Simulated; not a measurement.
# C2HF3Sn at 2 levels of theory: results, times and hardware

C2HF3Sn (SMILES FC=[C]=[Sn]([F])[F]) has 7 atoms, and is taken here as neutral and with spin multiplicity 1. A run at the r²SCAN-D4/def2-SVP level (101 basis functions) took 1.9 s, on 2 threads of an Arm Neoverse V2. Every run below took under ten seconds.

Neighbour distances include: Sn–F 2.08 Å, Sn–C 2.34 Å, C–F 1.34 Å, C–C 1.30 Å. Single points, computed with an electronic-structure code. Each run used 2 threads of an Arm Neoverse V2.

| Method | Basis | Energy (hartree) | HOMO–LUMO gap (eV) | Wall time | Notes |
| --- | --- | --- | --- | --- | --- |
| r²SCAN-D4 | def2-SVP (101 functions) | −590.15941 | 2.47 | 1.9 s | no search from other starts; core potential |
| HF | STO-3G (53 functions) | −6332.57518 | – | 0.63 s |  |

No ratio is drawn from the two times, since the runs differ in settings.

The r²SCAN-D4/def2-SVP run was launched with `dft run input.yaml --threads 2 --pin off --max-ram 5220MiB --events-out events.jsonl --progress --plain --runs-dir runs`.

Each time is the wall time of a single run on a host shared with other jobs, which makes it rough. The program was a development build of December 2026, and later builds may differ in speed. Unless noted, its times include a search for a lower state from other starts. The results hold for the settings shown, and need not be converged.
